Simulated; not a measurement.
# The cost of calculations on BSi2H6Cl

BSi2H6Cl (SMILES [BH3-][Si+]([SiH3])Cl) has 10 atoms, and is taken here as neutral and with spin multiplicity 1. A run at the r²SCAN-D4/def2-SVP level (98 basis functions) finished in 1.8 s, on 2 threads of an Intel Xeon Platinum 8259CL (Cascade Lake). Every run below took under ten seconds.

Neighbour distances include: Si–Cl 2.07 Å, Si–Si 2.34 Å, B–Si 1.96 Å, Si–H 1.47 Å. Single points, run with an electronic-structure code. Hardware for each run: 2 threads of an Intel Xeon Platinum 8259CL (Cascade Lake).

| Method | Basis | Energy (hartree) | HOMO–LUMO gap (eV) | Wall time | Notes |
| --- | --- | --- | --- | --- | --- |
| r²SCAN-D4 | def2-SVP (98 functions) | −1067.17296 | 2.99 | 1.8 s | no search from other starts |
| HF | STO-3G (38 functions) | −1053.65515 | – | 0.24 s |  |

No cost ratio is given, since the runs differ in settings.

The r²SCAN-D4/def2-SVP run was launched with `dft run input.yaml --threads 2 --pin off --max-ram 4350MiB --events-out events.jsonl --progress --plain --runs-dir runs`.

Each time is the wall time of a single run on a shared host, where other jobs can slow it. The times of the program are those of a development build of December 2026. Unless noted, its times include a search for a lower state from other starts. The results hold for the settings shown, and need not be converged.
